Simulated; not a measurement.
# The cost of calculations on AgBGeSiH

AgBGeSiH has 5 atoms, and is taken here as neutral and with spin multiplicity 2. A run at the r²SCAN-D4/def2-SVP level (100 basis functions) needed 2.0 s, on 2 threads of an AMD EPYC 9R45 (Zen 5). Every run below took under a minute.

Neighbour distances: Ag–Si 2.47 Å, B–Ge 1.90 Å, B–Si 1.85 Å, Ag–H 1.60 Å. Single points, computed with an electronic-structure code. Settings: unrestricted. Each one ran with 2 threads of an AMD EPYC 9R45 (Zen 5).

| Method | Basis | Energy (hartree) | Wall time | Notes |
| --- | --- | --- | --- | --- |
| r²SCAN-D4 | def2-SVP (100 functions) | −2538.38114 | 2.0 s | no search from other starts; core potential |
| HF | STO-3G (60 functions) | −7508.68852 | 19 s |  |

No cost ratio is given, since the runs differ in settings. ⟨S²⟩ of the unrestricted determinant reaches 2.38, against 0.75 for a pure spin state.

The r²SCAN-D4/def2-SVP run was launched with `dft run input.yaml --threads 2 --pin off --max-ram 4350MiB --events-out events.jsonl --progress --plain --runs-dir runs`.

Times are wall-clock times, each measured once on a host shared with other jobs, which makes it rough. The times of the program are those of a development build of December 2026. Unless noted, its times include a search for a lower state from other starts. The results hold for the settings shown, and need not be converged.
